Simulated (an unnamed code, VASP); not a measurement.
What PBE and B3LYP cost for InTe

The system is a crystal of composition InTe. A run at the B3LYP level (2 atoms, 4×4×4 k mesh) needed 17 min in VASP, with 1 MPI rank on an Intel Xeon 6975P-C (Granite Rapids).

Cell: 2 atoms, space group Fm-3m, edges of 4.356 Å, angles of 60°, 29.22 Å³ per atom. Single points, run with VASP 6.6.1.

Method      Basis                   k mesh  Gap (eV)  Pressure (GPa)  Wall time  Hardware                                                 Notes
LDA+SOC     PAW (In_d, Te), 520 eV  6×6×6   –         −1.2            4.5 min    1 MPI rank, Intel Xeon Platinum 8488C (Sapphire Rapids)  noncollinear spin; also bands on a path and populations
PBE+SOC     PAW (In_d, Te), 750 eV  9×9×9   –         3.1             7.2 min    1 MPI rank, Intel Xeon Platinum 8488C (Sapphire Rapids)  noncollinear spin; also populations
r²SCAN+SOC  PAW (In_d, Te), 520 eV  6×6×6   –         1.8             21 min     1 MPI rank, Intel Xeon Platinum 8488C (Sapphire Rapids)  noncollinear spin; also bands on a path and populations
HF          PAW (In_d, Te), 520 eV  4×4×4   none      2.0             36 min     1 MPI rank, Intel Xeon Platinum 8488C (Sapphire Rapids)  PRECFOCK = Fast; no spin polarisation; also bands on a path
B3LYP       PAW (In_d, Te), 520 eV  4×4×4   none      4.2             17 min     1 MPI rank, Intel Xeon 6975P-C (Granite Rapids)          PRECFOCK = Fast; no spin polarisation; also bands on a path
HSE06       PAW (In_d, Te), 400 eV  6×6×6   none      1.0             73 min     1 MPI rank, AMD EPYC 7R13 (Zen 3)                        no spin polarisation
PBE0        PAW (In_d, Te), 400 eV  6×6×6   none      0.8             46 min     1 MPI rank, AMD EPYC 7R13 (Zen 3)                        no spin polarisation

No ratio to PBE+SOC is drawn for the higher levels, since the runs differ in hardware or settings. The times of HF, B3LYP, HSE06 and PBE0 include a first step with PBE, which took 4.9 s, 3.6 s, 12 s and 11 s. A busy host probably lengthened the runs of HF and HSE06.

The starting cell is the same as above. Relaxations of cell and atoms, run with the unnamed code. Settings: plane waves to 420 eV with PAW; no spin polarisation.

Method  k mesh  Relaxed volume (Å³/atom)  Gap (eV)  Hardware                                              Notes
PBE-D4  8×8×8   29.67                     none      2 threads, Arm Neoverse V2
HF      4×4×4   32.18                     none      2 threads, Intel Xeon 6975P-C (Granite Rapids)
B3LYP   4×4×4   32.09                     none      2 threads, Intel Xeon Platinum 8259CL (Cascade Lake)  also fields on a grid

No ratio to PBE-D4 is drawn for B3LYP, since the runs differ in hardware and settings.

Each step of the B3LYP (VASP) run was launched with:
    mpirun -np 1 vasp_std > vasp.out

Times are wall-clock times, each measured once on a shared host, where other jobs can slow it. The results hold for the settings shown, and need not be converged.
